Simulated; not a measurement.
La5Tl3 at 2 levels of theory: results, times and hardware

The system is a crystal of composition La5Tl3. A run at the r²SCAN level (16 atoms, 6×6×6 k mesh) needed 9.9 min, on 1 thread of an Arm Neoverse V1.

Cell: 16 atoms, space group I4/mcm, edges of 9.650 Å, angles of 96.3°, 96.3° and 141.3°, 33.13 Å³ per atom. Single points with forces, stress, populations and field gradients, computed with an electronic-structure code. Settings: no spin polarisation. Each one ran with 1 thread of an Arm Neoverse V1.

Method  Basis        k mesh  Gap (eV)  Pressure (GPa)  Largest force (eV/Å)  Wall time  Notes
PBE     PAW, 420 eV  5×5×5   none      0.1             0.097                 2.9 min    also fields on a grid
r²SCAN  PAW, 500 eV  6×6×6   none      −0.1            0.183                 9.9 min

No ratio is drawn from the two times, since the runs differ in settings.

The r²SCAN run was launched with:
    dft run input.yaml --threads 1 --pin off --max-ram 3072MiB --backend cpu --events-out ev --progress --plain --runs-dir out

Each time is the wall time of a single run on a shared host, where other jobs can slow it. The times of the program are those of a development build of December 2026. Results belong to these settings; their convergence is not shown here.
